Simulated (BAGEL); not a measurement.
# CH3ClFOSi at 3 levels of theory: results, times and hardware

CH3ClFOSi has 8 atoms, and is taken here with a charge of +1 and with spin multiplicity 1. A run at the B3LYP/6-31G* level (84 basis functions) finished in 11 s in BAGEL, on 1 thread of an Arm Neoverse V1.

Neighbour distances include: Si–Cl 2.06 Å, Si–F 1.59 Å, Si–O 1.62 Å, C–O 1.41 Å. Single points, run with BAGEL 1.2.2. Settings: 6-31G* (84 functions); density fitting with qzvpp-jkfit. Hardware for each run: 1 thread of an Arm Neoverse V1.

| Method | Energy (hartree) | HOMO–LUMO gap (eV) | Wall time |
| --- | --- | --- | --- |
| HF | −962.08291 | 10.75 | 2.4 s |
| B3LYP | −964.42165 | 3.58 | 11 s |
| PBE0 | −963.89312 | 4.02 | 11 s |

No ratio to HF is drawn for B3LYP or PBE0, because of a very short run.

The B3LYP run was launched with `BAGEL_NUM_THREADS=1 BAGEL input.json > input.out`.

Each time is the wall time of a single run on a host shared with other jobs, which makes it rough. The results hold for the settings shown, and need not be converged.
